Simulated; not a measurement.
What PBE and PBE0 cost for AlSi2H7S

AlSi2H7S (SMILES [AlH2][SiH]([SiH3])S) has 11 atoms, and is taken here as neutral and with spin multiplicity 1. A geometry optimisation at the PBE0/def2-SVP level (107 basis functions) took 40 s, on 2 threads of an Intel Xeon Platinum 8488C (Sapphire Rapids).

Neighbour distances at the start include: Si–S 2.08 Å, Si–Si 2.21 Å, Al–Si 2.30 Å, S–H 1.36 Å. Geometry optimisations, run with an electronic-structure code.

Method  Basis                     Energy (hartree)  Dipole (D)  Wall time  Hardware
PBE-D4  6-31G (66 functions)      −1223.04404       1.86        2.9 min    1 thread, Arm Neoverse N1
PBE0    def2-SVP (107 functions)  −1222.92699       0.92        40 s       2 threads, Intel Xeon Platinum 8488C (Sapphire Rapids)

No ratio is drawn from the two times, since the runs differ in hardware and settings.

The PBE0/def2-SVP run was launched with:
    dft run input.yaml --threads 2 --pin off --max-ram 3072MiB --backend cpu --events-out ev --progress --plain --runs-dir out

Times are wall-clock times, each measured once on a shared host, where other jobs can slow it. The times of the program are those of a development build of December 2026. Unless noted, its times include a search for a lower state from other starts. The results hold for the settings shown, and need not be converged.
